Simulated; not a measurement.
The cost of calculations on AlHS

AlHS has 3 atoms, and is taken here with a charge of +1 and with spin multiplicity 2. A run at the CCSD(T)/def2-QZVPP level (170 basis functions) needed 25 s, on 4 threads of an Arm Neoverse V1.

Neighbour distances: Al–S 2.00 Å, Al–H 1.57 Å. Single points, computed with an electronic-structure code. Settings: unrestricted.

Method   Basis                       Energy (hartree)  Correlation energy (hartree)  Wall time  Hardware                                            Notes
BLYP     def2-QZVPP (170 functions)  −640.94291        –                             16 s       1 thread, Arm Neoverse V1
PBE      def2-QZVPP (170 functions)  −640.62078        –                             15 s       1 thread, Arm Neoverse V1
B97M-V   def2-QZVPP (170 functions)  −640.77118        –                             39 s       1 thread, Arm Neoverse V1
r²SCAN   def2-QZVPP (170 functions)  −640.87393        –                             32 s       1 thread, Arm Neoverse V1
HF       def2-QZVPP (170 functions)  −639.78966        –                             12 s       1 thread, Arm Neoverse V1
B3LYP    def2-QZVPP (170 functions)  −640.97208        –                             17 s       1 thread, Arm Neoverse V1
PBE0     def2-QZVPP (170 functions)  −640.67512        –                             14 s       1 thread, Arm Neoverse V1
ωB97M-V  def2-QZVPP (170 functions)  −640.89192        –                             38 s       1 thread, Arm Neoverse V1
B2PLYP   def2-QZVPP (170 functions)  −640.69420        –                             31 s       1 thread, Arm Neoverse V1                           10 frozen orbitals
CCSD(T)  def2-TZVPP (98 functions)   −640.00035        −0.22867                      7.0 s      1 × NVIDIA H100 + 2 threads, AMD EPYC 7R13 (Zen 3)  10 frozen orbitals
CCSD(T)  def2-QZVPP (170 functions)  −640.03497        −0.24530                      25 s       4 threads, Arm Neoverse V1                          10 frozen orbitals

No ratio to PBE/def2-QZVPP is drawn for the higher levels, because of different hardware or settings or searches for a lower state. A busy host probably lengthened the run of CCSD(T)/def2-TZVPP.

The CCSD(T)/def2-QZVPP run was launched with:
    dft run in.yaml --threads 4 --pin off --events-out ev --progress --plain --max-ram 9574MiB

Times are wall-clock times, each measured once on a shared host, where other jobs can slow it. Other jobs may have used the GPU too. The program was a development build of December 2026, and later builds may differ in speed. Unless noted, its times include a search for a lower state from other starts. The results hold for the settings shown, and need not be converged.
